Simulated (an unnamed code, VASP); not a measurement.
Cs2LiF3: results and run times by method

The system is a periodic cell of composition Cs2LiF3. A relaxation of cell and atoms at the r²SCAN+rVV10 level (6 atoms, 6×6×4 k mesh) finished in 2.0 min in the unnamed code, on 2 threads of an Intel Xeon Platinum 8488C (Sapphire Rapids).

Starting cell: 6 atoms, edges of 3.659, 3.856 and 9.597 Å, angles of 90°, 100.8° and 90°, 22.17 Å³ per atom. Relaxation of cell and atoms, run with the unnamed code. Settings: plane waves to 500 eV with PAW; a 6×6×4 k mesh; no spin polarisation. r²SCAN+rVV10 took 2.0 min on 2 threads of an Intel Xeon Platinum 8488C (Sapphire Rapids). Result: relaxed volume 22.15 Å³/atom, gap 5.61 eV.

The cell is the same as at the start above. Single point with forces and stress, run with VASP 6.6.1. Settings: plane waves to 750 eV with PAW (Cs_sv, F, Li_sv); a 6×6×4 k mesh; no spin polarisation. PBEsol result: gap 5.12 eV, pressure 0.0 GPa, largest force 0.038 eV/Å.

The r²SCAN+rVV10 run was launched with:
    dft run input.yaml --threads 2 --pin off --max-ram 2211MiB --backend cpu --events-out ev --progress --plain --runs-dir out

Times are wall-clock times, each measured once on a host shared with other jobs, which makes it rough. The times of the unnamed code are those of a development build of December 2026. Gaps are read on the k mesh, which can miss the band edges. The results hold for the settings shown, and need not be converged.
